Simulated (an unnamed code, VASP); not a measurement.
# TlBi2 at 7 levels of theory: results, times and hardware

The system is a crystal of composition TlBi2. A run at the HSE06 level (3 atoms, 3×3×4 k mesh) took 62 s in the unnamed code, on 2 threads of an AMD EPYC 9R45 (Zen 5).

Cell: 3 atoms, space group P6/mmm, edges of 5.709, 5.709 and 3.394 Å, angles of 90°, 90° and 120°, 31.93 Å³ per atom. Single points with forces and stress, computed with the unnamed code. Settings: no spin polarisation.

| Method | Basis | k mesh | Gap (eV) | Pressure (GPa) | Wall time | Hardware | Notes |
| --- | --- | --- | --- | --- | --- | --- | --- |
| PBE | PAW, 420 eV | 6×6×8 | none | 0.8 | 1.5 s | 2 threads, Intel Xeon Platinum 8488C (Sapphire Rapids) |  |
| r²SCAN | PAW, 500 eV | 6×6×6 | none | 0.2 | 5.7 s | 2 threads, Arm Neoverse V1 |  |
| HF | PAW, 420 eV | 3×3×4 | none | 3.3 | 24 s | 2 threads, Arm Neoverse V2 | also fields on a grid |
| HSE06 | PAW, 420 eV | 3×3×4 | none | −0.8 | 62 s | 2 threads, AMD EPYC 9R45 (Zen 5) | also bands on a path and fields on a grid |
| r²SCAN0 | PAW, 500 eV | 3×3×4 | none | −1.1 | 24 s | 2 threads, Intel Xeon Platinum 8488C (Sapphire Rapids) |  |
| r²SCANh | PAW, 500 eV | 3×3×4 | none | −0.5 | 21 s | 2 threads, Intel Xeon Platinum 8488C (Sapphire Rapids) |  |

No ratio to PBE is drawn for the higher levels, since the runs differ in hardware or settings.

The starting cell is the same as above. Relaxations of cell and atoms, run with VASP 6.6.1. Settings: a 9×9×12 k mesh; no spin polarisation.

| Method | Basis | Relaxed volume (Å³/atom) | Gap (eV) | Hardware |
| --- | --- | --- | --- | --- |
| PBEsol | PAW (Bi_d, Tl_d), 500 eV | 30.56 | none | 1 MPI rank, AMD EPYC (Zen 5) |
| r²SCAN | PAW (Bi_d, Tl_d), 600 eV | 32.03 | none | 1 MPI rank, Intel Xeon Platinum 8375C (Ice Lake) |

The HSE06 run was launched with `dft run input.yaml --threads 2 --pin off --max-ram 5632MiB --backend cpu --events-out ev --progress --plain --runs-dir out`.

Times are wall-clock times, each measured once on a shared host, where other jobs can slow it. The unnamed code was a development build of December 2026, and later builds may differ in speed. The 3×3×4 mesh is coarse, and a denser one would cost more. The results hold for the settings shown, and need not be converged.
